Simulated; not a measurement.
# What PBE and r²SCAN cost for LiTiPt2

The system is a crystal of composition LiTiPt2. A relaxation of cell and atoms at the r²SCAN level (4 atoms, 14×14×14 k mesh) finished in 2.3 min, on 1 thread of an Arm Neoverse V1. Every run below took under five minutes.

Starting cell: 4 atoms, space group Fm-3m, edges of 4.359 Å, angles of 60°, 14.64 Å³ per atom. Relaxations of cell and atoms, computed with an electronic-structure code. Settings: a 14×14×14 k mesh; no spin polarisation.

| Method | Basis | Relaxed volume (Å³/atom) | Gap (eV) | Wall time | Hardware |
| --- | --- | --- | --- | --- | --- |
| PBE | PAW, 420 eV | 14.62 | none | 34 s | 1 thread, Arm Neoverse V2 |
| r²SCAN | PAW, 500 eV | 14.31 | none | 2.3 min | 1 thread, Arm Neoverse V1 |

No cost ratio is given, since the runs differ in hardware and settings.

The r²SCAN run was launched with `dft run input.yaml --threads 1 --pin off --max-ram 2560MiB --backend cpu --events-out ev --progress --plain --runs-dir out`.

Times are wall-clock times, each measured once on a shared host, where other jobs can slow it. The times of the program are those of a development build of December 2026. The results hold for the settings shown, and need not be converged.
